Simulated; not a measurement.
# How long does CCSD(T) take for C4H5FO3?

C4H5FO3 (SMILES COC1(F)CC(=O)O1) has 13 atoms, and is taken here as neutral and with spin multiplicity 1. A run at the CCSD(T)/def2-SVP level (137 basis functions) finished in 34 s, on 4 threads of an Arm Neoverse V1.

Neighbour distances: C–F 1.36 Å, C–O 1.19 to 1.46 Å, C–C 1.52 Å, C–H 1.10 Å. Single points, computed with an electronic-structure code. Each run used 4 threads of an Arm Neoverse V1.

| Method | Basis | Energy (hartree) | Correlation energy (hartree) | Wall time | Notes |
| --- | --- | --- | --- | --- | --- |
| MP2 | def2-TZVPP (318 functions) | −480.18417 | −1.58584 | 7.5 s | 8 frozen orbitals |
| CCSD(T) | def2-SVP (137 functions) | −479.36045 | −1.33517 | 34 s | 8 frozen orbitals |

No ratio is drawn from the two times, since the runs differ in settings.

Another geometry was used too. Neighbour distances: C–F 1.37 Å, C–O 1.18 to 1.43 Å, C–C 1.52 to 1.53 Å, C–H 1.09 Å. Single point, run with an electronic-structure code. Settings: def2-SVP (137 functions); no search from other starts. r²SCAN-D4 took 1.8 s on 4 threads of an Arm Neoverse V1. Result: energy −480.33708 hartree.

The CCSD(T)/def2-SVP run was launched with `dft run input.yaml --threads 4 --pin off --max-ram 7830MiB --events-out events.jsonl --progress --plain --runs-dir runs`.

Each time is the wall time of a single run on a shared host, where other jobs can slow it. The program was a development build of December 2026, and later builds may differ in speed. Unless noted, its times include a search for a lower state from other starts. Results belong to these settings; their convergence is not shown here.
